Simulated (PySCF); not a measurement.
C4H9NO: results and run times by method

C4H9NO (SMILES CN1CCOC1) has 15 atoms, and is taken here as neutral and with spin multiplicity 1. An NMR calculation at the PBE0/6-31++G** level (162 basis functions) finished in 14 s in PySCF, on 1 thread of an Arm Neoverse V1.

Neighbour distances: C–O 1.41 to 1.42 Å, C–N 1.44 to 1.46 Å, C–C 1.55 Å, C–H 1.10 to 1.11 Å. NMR calculations, run with PySCF 2.14.0 (with in-house routines). Settings: density fitting. Each run used 1 thread of an Arm Neoverse V1.

Method  Basis                      Mean C shielding (ppm)  Mean H shielding (ppm)  HOMO–LUMO gap (eV)  Wall time
HSE06   pcSseg-1 (147 functions)   121.1                   28.20                   7.20                26 s
PBE0    6-31++G** (162 functions)  135.9                   28.21                   6.64                14 s

No ratio is drawn from the two times, since the runs differ in settings.

Times are wall-clock times, each measured once on a shared host, where other jobs can slow it. The results hold for the settings shown, and need not be converged.
